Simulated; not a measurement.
How long does HSE06 take for Ga31SiP32?

The system is a supercell of composition Ga31SiP32 with a charge of −1 per cell. A run at the HSE06 level (64 atoms, 1×1×1 shifted k mesh) needed 23 s, on one NVIDIA GB200 GPU and 8 threads of an Arm Neoverse V2. Every run below took under a minute.

Cell: 64 atoms, edges of 10.877 Å, angles of 90°, 20.11 Å³ per atom. Single point with forces, populations and analysis of states, run with an electronic-structure code. Settings: plane waves to 420 eV with PAW; a 1×1×1 shifted k mesh; no spin polarisation; symmetry off. HSE06 took 23 s on one NVIDIA GB200 GPU and 8 threads of an Arm Neoverse V2. Result: largest force 0.093 eV/Å.

At one k point in this cell, the results of HSE06 may be off.

Starting cell: 64 atoms, edges of 10.877 Å, angles of 90°, 20.11 Å³ per atom. Its atoms' positions may differ from those above. Relaxation of the atoms, computed with an electronic-structure code. Further output: populations. Settings: plane waves to 420 eV with PAW; a 1×1×1 shifted k mesh; no spin polarisation; symmetry off. PBEsol took 4.1 s on one NVIDIA GB200 GPU and 8 threads of an Arm Neoverse V2. Result: gap 0.18 eV.

The HSE06 run was launched with:
    dft run in.yaml --threads 8 --pin off --max-ram 118750MiB --runs-dir r --events-out ev --progress --plain --backend cuda --devices 0, --max-vram 170GiB

Each time is the wall time of a single run on a shared host, where other jobs can slow it. Other jobs may have used the GPU too. The times of the program are those of a development build of December 2026. Gaps lie between the cell's highest filled and lowest empty level on the k mesh. Results belong to these settings; their convergence is not shown here.
